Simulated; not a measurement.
# What HF and r²SCAN cost for CHKSi

CHKSi (SMILES C#[Si][K]) has 4 atoms, and is taken here as neutral and with spin multiplicity 1. A run at the r²SCAN-D4/def2-SVP level (61 basis functions) needed 1.3 s, on 2 threads of an Intel Xeon at 2.7 GHz. Every run below took under ten seconds.

Neighbour distances: K–Si 3.00 Å, Si–C 1.69 Å, C–H 1.08 Å. Single points, computed with an electronic-structure code. Each run used 2 threads of an Intel Xeon at 2.7 GHz.
- r²SCAN-D4 (def2-SVP, 61 functions; no search from other starts): 1.3 s; energy −927.73362 hartree
- HF (STO-3G, 28 functions): 0.15 s; energy −916.45478 hartree

No ratio is drawn from the two times, since the runs differ in settings.

The r²SCAN-D4/def2-SVP run was launched with `dft run input.yaml --threads 2 --pin off --max-ram 4350MiB --events-out events.jsonl --progress --plain --runs-dir runs`.

Times are wall-clock times, each measured once on a host shared with other jobs, which makes it rough. The times of the program are those of a development build of December 2026. Unless noted, its times include a search for a lower state from other starts. Results belong to these settings; their convergence is not shown here.
